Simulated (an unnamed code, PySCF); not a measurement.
# What r²SCAN cost for C3H9BSi

C3H9BSi (SMILES B[SiH2]CC=C) has 14 atoms, and is taken here as neutral and with spin multiplicity 1.

Neighbour distances include: Si–C 1.93 Å, B–Si 1.95 Å, C–C 1.32 to 1.48 Å, Si–H 1.48 Å. Single points, run with the unnamed code. Each run used 2 threads of an Intel Xeon 6975P-C (Granite Rapids).
- r²SCAN-D4 (def2-SVP, 119 functions; no search from other starts): 1.0 s; energy −433.67984 hartree
- HF (STO-3G, 38 functions): 0.12 s; energy −427.37049 hartree

No ratio is drawn from the two times, since the runs differ in settings.

Another geometry was used too. Neighbour distances include: Si–C 1.93 Å, B–Si 1.95 Å, C–C 1.32 to 1.48 Å, Si–H 1.47 to 1.48 Å. NMR calculation with field gradients and a triplet excitation, run with PySCF 2.14.0 (with in-house routines). Settings: pcSseg-1 (137 functions); density fitting; PBE0. Result: mean C shielding 89.9 ppm, mean H shielding 26.08 ppm, HOMO–LUMO gap 4.52 eV.

The r²SCAN-D4/def2-SVP run was launched with `dft run input.yaml --threads 2 --pin off --max-ram 4350MiB --events-out events.jsonl --progress --plain --runs-dir runs`.

Times are wall-clock times, each measured once on a host shared with other jobs, which makes it rough. The times of the unnamed code are those of a development build of December 2026. Unless noted, its times include a search for a lower state from other starts. Results belong to these settings; their convergence is not shown here.
